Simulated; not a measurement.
# The cost of calculations on Ca13Mg3O16

The system is a periodic cell of composition Ca13Mg3O16. A run at the HSE06 level (64 atoms, 1×1×1 k mesh) finished in 9.8 s, on one NVIDIA GB200 GPU and 8 threads of an Arm Neoverse V2. Every run below took under ten seconds.

Cell: 64 atoms, space group C2, edges of 9.358 Å, angles of 90°, 12.81 Å³ per atom. Single point with forces, populations and analysis of states, run with an electronic-structure code. Settings: plane waves to 420 eV with PAW; a 1×1×1 k mesh; no spin polarisation. HSE06 took 9.8 s on one NVIDIA GB200 GPU and 8 threads of an Arm Neoverse V2. Result: gap 5.59 eV, largest force 0.118 eV/Å.

Starting cell: 64 atoms, space group P1, edges of 9.325 Å, angles of 90°, 12.67 Å³ per atom. Relaxation of the atoms and part of the cell, run with an electronic-structure code. Further output: populations. Settings: plane waves to 420 eV with PAW; a 1×1×1 shifted k mesh; no spin polarisation; symmetry off. PBEsol took 7.4 s on one NVIDIA GB200 GPU and 8 threads of an Arm Neoverse V2. Result: relaxed volume 12.81 Å³/atom, gap 4.52 eV.

The HSE06 run was launched with `dft run in.yaml --threads 8 --pin off --max-ram 118750MiB --runs-dir r --events-out ev --progress --plain --backend cuda --devices 0, --max-vram 170GiB`.

Each time is the wall time of a single run on a host shared with other jobs, which makes it rough. Other jobs may have used the GPU too. The times of the program are those of a development build of December 2026. Gaps are read on the k mesh, which can miss the band edges. The results hold for the settings shown, and need not be converged.
